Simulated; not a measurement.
What HF and r²SCAN cost for NaSi2OCl2

NaSi2OCl2 (SMILES Cl[Si](Cl)[Si+]1[O][Na-]1) has 6 atoms, and is taken here as neutral and with spin multiplicity 2. A run at the r²SCAN-D4/def2-SVP level (101 basis functions) took 5.1 s, on 2 threads of an Arm Neoverse V1. Every run below took under ten seconds.

Neighbour distances include: Si–Cl 2.11 Å, Si–Si 2.28 Å, Na–Si 2.76 Å, Si–O 1.53 Å. Single points, run with an electronic-structure code. Settings: unrestricted. Hardware for each run: 2 threads of an Arm Neoverse V1.

Method     Basis                     Energy (hartree)  Wall time  Notes
r²SCAN-D4  def2-SVP (101 functions)  −1736.24417       5.1 s      no search from other starts
HF         STO-3G (50 functions)     −1714.16696       1.1 s

No ratio is drawn from the two times, since the runs differ in settings.

The r²SCAN-D4/def2-SVP run was launched with:
    dft run input.yaml --threads 2 --pin off --max-ram 4350MiB --events-out events.jsonl --progress --plain --runs-dir runs

Each time is the wall time of a single run on a shared host, where other jobs can slow it. The times of the program are those of a development build of December 2026. Unless noted, its times include a search for a lower state from other starts. Results belong to these settings; their convergence is not shown here.
